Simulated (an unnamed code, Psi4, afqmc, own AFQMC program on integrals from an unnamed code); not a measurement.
How long does CCSDT(Q) take for PN?

PN has 2 atoms, and is taken here as neutral and with spin multiplicity 1. A run at the CCSDT(Q)/cc-pVTZ level (64 basis functions) needed 20 s in the unnamed code, on 1 thread of an AMD EPYC 7B13 (Zen 3).

Neighbour distances: P–N 1.48 Å. The geometry need not be a minimum. Single points, run with the unnamed code.

Method         Basis                       Energy (hartree)  Correlation energy (hartree)  Wall time  Hardware                                           Notes
LDA            cc-pVTZ (64 functions)      −394.39922        –                             0.39 s     1 thread, AMD EPYC 7B13 (Zen 3)                    unrestricted
PBE            cc-pVTZ (64 functions)      −395.88156        –                             0.69 s     1 thread, AMD EPYC 7B13 (Zen 3)                    unrestricted
r²SCAN         cc-pVTZ (64 functions)      −396.03898        –                             2.4 s      1 thread, Arm Neoverse V1                          unrestricted
HF             cc-pVTZ (64 functions)      −395.18637        –                             1.1 s      1 thread, AMD EPYC 7B13 (Zen 3)                    unrestricted
B3LYP          cc-pVTZ (64 functions)      −396.11549        –                             0.75 s     1 thread, AMD EPYC 7B13 (Zen 3)                    unrestricted
PBE0           cc-pVTZ (64 functions)      −395.89834        –                             1.2 s      1 thread, Arm Neoverse V1                          unrestricted
r²SCAN0        cc-pVTZ (64 functions)      −396.01782        –                             2.1 s      1 thread, AMD EPYC 7B13 (Zen 3)                    unrestricted
B2PLYP         cc-pVTZ (64 functions)      −395.94687        –                             2.4 s      1 thread, AMD EPYC 7B13 (Zen 3)                    6 frozen orbitals; unrestricted
MP2            STO-3G (14 functions)       −390.77549        −0.18271                      0.09 s     1 thread, AMD EPYC 7B13 (Zen 3)                    no frozen orbitals
RPA@PBE        cc-pVTZ (64 functions)      −395.68855        −0.53310                      1.0 s      1 thread, AMD EPYC 7B13 (Zen 3)                    6 frozen orbitals; unrestricted
MRCISD+Q(2,2)  6-31G (22 functions)        −395.24440        –                             0.42 s     1 thread, Arm Neoverse V1                          frozen core
CCSD(T)        cc-pVTZ (64 functions)      −395.54571        −0.36927                      1.8 s      1 thread, AMD EPYC 7B13 (Zen 3)                    6 frozen orbitals
CCSD(T)        def2-QZVPP (127 functions)  −395.57780        −0.38914                      4.9 s      1 thread, Arm Neoverse V1                          6 frozen orbitals
CCSDT          6-31G* (34 functions)       −395.42940        −0.30465                      3.4 s      1 thread, AMD EPYC 7B13 (Zen 3)                    6 frozen orbitals; density fitting; also forces
CCSDT(Q)       cc-pVTZ (64 functions)      −395.54837        −0.37192                      20 s       1 thread, AMD EPYC 7B13 (Zen 3)                    6 frozen orbitals
CCSDTQ         cc-pVDZ (32 functions)      −395.45271        −0.30877                      48 s       1 thread, Arm Neoverse V1                          6 frozen orbitals
full CI        6-31G (22 functions)        −395.25156        –                             20 s       1 thread, Arm Neoverse V2                          6 frozen orbitals
full CI        6-31G (22 functions)        −395.25156        –                             9.0 s      1 × NVIDIA H100 + 1 thread, AMD EPYC 7R13 (Zen 3)  6 frozen orbitals

No ratio to PBE/cc-pVTZ is drawn for the higher levels, because of different hardware or settings or searches for a lower state. ⟨S²⟩ of the unrestricted determinant reaches 0.68, against 0.00 for a pure spin state. CCSDT(Q)/cc-pVTZ lies 2.66 millihartree below CCSD(T)/cc-pVTZ.

Neighbour distances at the start: P–N 1.48 Å. Geometry optimisations, computed with the unnamed code.

Method     Basis                      Energy (hartree)  Correlation energy (hartree)  Dipole (D)  Wall time  Hardware                                                Notes
PBE-D4     def2-TZVPP (73 functions)  −395.88390        –                             2.66        2.3 s      2 threads, Intel Xeon Platinum 8259CL (Cascade Lake)
r²SCAN-D4  def2-TZVPP (73 functions)  −396.03896        –                             2.74        3.5 s      2 threads, Intel Xeon Platinum 8259CL (Cascade Lake)
B3LYP-D4   def2-TZVPP (73 functions)  −396.11735        –                             2.88        2.3 s      2 threads, Intel Xeon Platinum 8259CL (Cascade Lake)
B2PLYP     def2-TZVPP (73 functions)  −395.94667        –                             –           8.2 s      2 threads, Intel Xeon Platinum 8259CL (Cascade Lake)    6 frozen orbitals
MP2        def2-TZVPP (73 functions)  −395.52367        −0.35398                      –           19 s       1 thread, Intel Xeon at 2.5 GHz (Skylake/Cascade Lake)  6 frozen orbitals
CCSD(T)    cc-pV(T+d)Z                −395.55007        −0.37252                      –           6.7 s      2 threads, Intel Xeon Platinum 8488C (Sapphire Rapids)  6 frozen orbitals

No ratio to PBE-D4/def2-TZVPP is drawn for the higher levels, because of different hardware or settings or possibly different numbers of steps. A busy host probably lengthened the run of MP2/def2-TZVPP.

Another geometry was used too. Neighbour distances: P–N 1.49 Å. Single points, computed with Psi4 1.11. Settings: aug-cc-pVTZ (96 functions).

Method   Energy (hartree)  Correlation energy (hartree)  HOMO–LUMO gap (eV)  Dipole (D)  Hardware                                               Notes
revPBE   −396.02522        –                             4.41                2.63        1 thread, Intel Xeon Platinum 8488C (Sapphire Rapids)
TPSS     −396.13082        –                             4.62                2.63        1 thread, Intel Xeon Platinum 8488C (Sapphire Rapids)
HF       −395.17689        –                             12.84               3.24        1 thread, Intel Xeon Platinum 8488C (Sapphire Rapids)  also forces
M06-2X   −396.06041        –                             9.22                3.02        1 thread, Intel Xeon Platinum 8488C (Sapphire Rapids)
B2PLYP   −395.95110        –                             –                   –           1 thread, Intel Xeon Platinum 8375C (Ice Lake)         6 frozen orbitals; density fitting for correlation
MP2      −395.53226        −0.35538                      –                   –           1 thread, Intel Xeon Platinum 8488C (Sapphire Rapids)  6 frozen orbitals
MP3      −395.52186        −0.34497                      –                   –           1 thread, Intel Xeon 6975P-C (Granite Rapids)          6 frozen orbitals
CCSD(T)  −395.55339        −0.37651                      –                   –           1 thread, Intel Xeon 6975P-C (Granite Rapids)          6 frozen orbitals

MP2 gives 94 % of the correlation energy of CCSD(T).

Another geometry was used too. No bond of normal length joins N and P, which come within 4.06 Å. The geometry need not be a minimum. Single point, computed with afqmc (an in-house AFQMC program). Settings: 6-31G (22 functions); unrestricted; 10 correlated electrons; integrals made beforehand. AFQMC/CISD (phaseless, with the CISD trial state; statistical error 0.02 millihartree) result: energy −395.12447 hartree.

The CCSDT(Q)/cc-pVTZ run was launched with:
    dft run in.yaml --threads 1 --pin off --events-out ev --progress --plain --max-ram 2393MiB

Times are wall-clock times, each measured once on a shared host, where other jobs can slow it. Other jobs may have used the GPU too. The times of the unnamed code are those of a development build of December 2026. Unless noted, its times include a search for a lower state from other starts. Results belong to these settings; their convergence is not shown here.
